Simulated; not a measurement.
# What PBE and r²SCAN cost for Ru4Ir

The system is a crystal of composition Ru4Ir. A run at the r²SCAN level (10 atoms, 18×18×2 k mesh) needed 67 s, on 4 threads of an Intel Xeon Platinum 8488C (Sapphire Rapids). Every run below took under five minutes.

Cell: 10 atoms, space group P6_3/mmc, edges of 2.727, 2.727 and 21.592 Å, angles of 90°, 90° and 120°, 13.91 Å³ per atom. Single points with forces and stress, computed with an electronic-structure code. Settings: no spin polarisation. Each run used 4 threads of an Intel Xeon Platinum 8488C (Sapphire Rapids).

| Method | Basis | k mesh | Gap (eV) | Pressure (GPa) | Largest force (eV/Å) | Wall time | Notes |
| --- | --- | --- | --- | --- | --- | --- | --- |
| LDA | PAW, 420 eV | 18×18×2 | none | −16.5 | 0.017 | 44 s | also bands on a path, DOS, Bader charges and populations |
| PBE | PAW, 420 eV | 6×6×1 | none | 1.0 | 0.153 | 0.94 s |  |
| r²SCAN | PAW, 500 eV | 18×18×2 | none | −6.7 | 0.019 | 67 s | also bands on a path, DOS, Bader charges, populations and fields on a grid |

No ratio to PBE is drawn for r²SCAN, since the runs differ in settings.

The r²SCAN run was launched with `dft run input.yaml --threads 4 --pin off --max-ram 8192MiB --backend cpu --events-out ev --progress --plain --runs-dir out`.

Times are wall-clock times, each measured once on a shared host, where other jobs can slow it. The times of the program are those of a development build of December 2026. Results belong to these settings; their convergence is not shown here.
